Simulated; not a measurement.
# Timings for HfTeSe4: PBEsol and r²SCAN

The system is a crystal of composition HfTeSe4. A relaxation of cell and atoms at the r²SCAN+rVV10 level (6 atoms, 6×6×4 k mesh) took 3.9 min, on 2 threads of an Arm Neoverse V1. Every run below took under five minutes.

Starting cell: 6 atoms, space group C2/m, edges of 7.203, 7.203 and 6.751 Å, angles of 117.6°, 117.6° and 30.6°, 26.08 Å³ per atom. Relaxation of cell and atoms, run with an electronic-structure code. Settings: plane waves to 500 eV with PAW; a 6×6×4 k mesh; no spin polarisation. r²SCAN+rVV10 took 3.9 min on 2 threads of an Arm Neoverse V1. Result: relaxed volume 26.69 Å³/atom, gap 0.76 eV.

Starting cell: 6 atoms, space group C2/m, edges of 7.500, 7.500 and 6.950 Å, angles of 117.5°, 117.5° and 30.7°, 29.25 Å³ per atom. Relaxation of cell and atoms, computed with an electronic-structure code. Settings: plane waves to 420 eV with PAW; a 6×6×4 k mesh; no spin polarisation. PBEsol took 2.1 min on 2 threads of an Arm Neoverse V1. Result: relaxed volume 26.08 Å³/atom, gap 0.57 eV.

The r²SCAN+rVV10 run was launched with `dft run input.yaml --threads 2 --pin off --max-ram 2211MiB --backend cpu --events-out ev --progress --plain --runs-dir out`.

Times are wall-clock times, each measured once on a shared host, where other jobs can slow it. The program was a development build of December 2026, and later builds may differ in speed. Gaps are read on the k mesh, which can miss the band edges. The results hold for the settings shown, and need not be converged.
